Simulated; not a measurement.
# Timings for C2H5ClOSi: PBE and r²SCAN

C2H5ClOSi (SMILES O[Si]1(Cl)CC1) has 10 atoms, and is taken here as neutral and with spin multiplicity 1. A geometry optimisation at the r²SCAN-D4/6-31G level (63 basis functions) took 3.1 min, on 1 thread of an Arm Neoverse V1.

Neighbour distances at the start include: Si–Cl 2.04 Å, Si–O 1.61 Å, Si–C 1.77 to 2.28 Å, C–C 1.39 Å. Geometry optimisations, computed with an electronic-structure code.

| Method | Basis | Energy (hartree) | Dipole (D) | Wall time | Hardware |
| --- | --- | --- | --- | --- | --- |
| PBE-D4 | 6-31G* (93 functions) | −903.60818 | 2.35 | 76 s | 2 threads, Arm Neoverse V1 |
| r²SCAN-D4 | 6-31G (63 functions) | −903.90158 | 2.89 | 3.1 min | 1 thread, Arm Neoverse V1 |

No cost ratio is given, since the runs differ in hardware and settings.

The r²SCAN-D4/6-31G run was launched with `dft run input.yaml --threads 1 --pin off --max-ram 2048MiB --backend cpu --events-out ev --progress --plain --runs-dir out`.

Times are wall-clock times, each measured once on a shared host, where other jobs can slow it. The program was a development build of December 2026, and later builds may differ in speed. Unless noted, its times include a search for a lower state from other starts. The results hold for the settings shown, and need not be converged.
